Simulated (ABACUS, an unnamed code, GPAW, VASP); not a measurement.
# Timings for Fe: PBE, HSE06 and more

The system is a crystal of composition Fe. A relaxation of cell and atoms at the HSE06 level (1 atom, 7×7×7 k mesh) needed 41 min in VASP, with 1 MPI rank on an Intel Xeon Platinum 8488C (Sapphire Rapids).

Starting cell: 1 atom, space group Im-3m, edges of 2.499 Å, angles of 109.5°, 12.02 Å³ per atom. Relaxations of cell and atoms, computed with VASP 6.6.1. Further output: populations. Settings: plane waves to 600 eV with PAW (Fe); spin-polarised.

| Method | k mesh | Relaxed volume (Å³/atom) | Gap (eV) | Net moment (μB) | Wall time | Hardware |
| --- | --- | --- | --- | --- | --- | --- |
| LDA | 18×18×18 | 10.36 | none | 1.95 | 73 s | 1 MPI rank, Intel Xeon 6975P-C (Granite Rapids) |
| RPBE | 18×18×18 | 11.70 | none | 2.24 | 42 s | 1 MPI rank, Intel Xeon 6975P-C (Granite Rapids) |
| r²SCAN | 18×18×18 | 11.70 | none | 2.62 | 5.8 min | 1 MPI rank, AMD EPYC 9R14 (Zen 4) |
| HF | 7×7×7 | 16.08 | none | 3.49 | 69 min | 1 MPI rank, Intel Xeon |
| HSE06 | 7×7×7 | 12.38 | none | 2.89 | 41 min | 1 MPI rank, Intel Xeon Platinum 8488C (Sapphire Rapids) |

No ratio to LDA is drawn for r²SCAN or HSE06, since the runs differ in hardware or settings. The cell relaxes to 11.70 Å³ per atom with r²SCAN, against 10.36 with LDA. The time of HF includes a first relaxation with PBE, which took 12 s. The time of HSE06 includes a first step with PBE, which took 6.0 s.

The cell is the same as at the start above. Single points with forces and stress, computed with the unnamed code. Settings: spin-polarised.

| Method | Basis | k mesh | Gap (eV) | Pressure (GPa) | Net moment (μB) | Hardware | Notes |
| --- | --- | --- | --- | --- | --- | --- | --- |
| PBE | PAW, 420 eV | 13×13×13 | none | −9.6 | 2.25 | 2 threads, Intel Xeon at 2.7 GHz | also fields on a grid |
| r²SCAN | PAW, 500 eV | 12×12×12 | none | 188.2 | 6.00 | 2 threads, Arm Neoverse V1 | total moment held |
| HF | PAW, 420 eV | 7×7×7 | none | 47.2 | 3.17 | 2 threads, Intel Xeon at 2.7 GHz | also fields on a grid |
| HSE06 | PAW, 420 eV | 8×8×8 | none | 2.8 | 2.79 | 1 × NVIDIA H100 + 2 threads, AMD EPYC 7R13 (Zen 3) |  |
| PBEsol0 | PAW, 420 eV | 7×7×7 | none | −2.2 | 2.86 | 2 threads, Intel Xeon at 2.7 GHz | also fields on a grid |

No ratio to PBE is drawn for r²SCAN, HSE06 or PBEsol0, since the runs differ in hardware or settings.

The cell is the same as above. Single points, run with GPAW 26.7.0. Settings: spin-polarised.

| Method | Basis | k mesh | Gap (eV) | Pressure (GPa) | Net moment (μB) | Hardware | Notes |
| --- | --- | --- | --- | --- | --- | --- | --- |
| PBE | PAW, 600 eV | 13×13×13 | none | −8.0 | 2.25 | 1 thread, Intel Xeon Platinum 8559C (Emerald Rapids) | also stress |
| r²SCAN | PAW, 500 eV | 10×10×10 | none | – | 2.72 | 1 thread, Arm Neoverse V2 | also stress |
| PBE0 | PAW, 450 eV | 6×6×6 | none | – | 2.73 | 4 MPI ranks, Arm Neoverse V1 |  |

No ratio to PBE is drawn for r²SCAN or PBE0, since the runs differ in hardware and settings.

The cell is the same as above. Single points with stress, run with ABACUS 3.10.1. Settings: plane waves to 1225 eV with SG15 ONCV 1.2 PBE; a 13×13×13 k mesh; spin-polarised. Each run used 4 MPI ranks on an Intel Xeon 6975P-C (Granite Rapids).

| Method | Gap (eV) | Pressure (GPa) | Net moment (μB) |
| --- | --- | --- | --- |
| PBE | none | −5.7 | 2.41 |
| r²SCAN | none | −3.4 | 2.70 |

Each step of the HSE06 (VASP) run was launched with `mpirun -np 1 vasp_std > vasp.out`.

Times are wall-clock times, each measured once on a shared host, where other jobs can slow it. The 6×6×6 mesh is coarse, and a denser one would cost more. Some runs may not have reached the lowest state. Results belong to these settings; their convergence is not shown here.
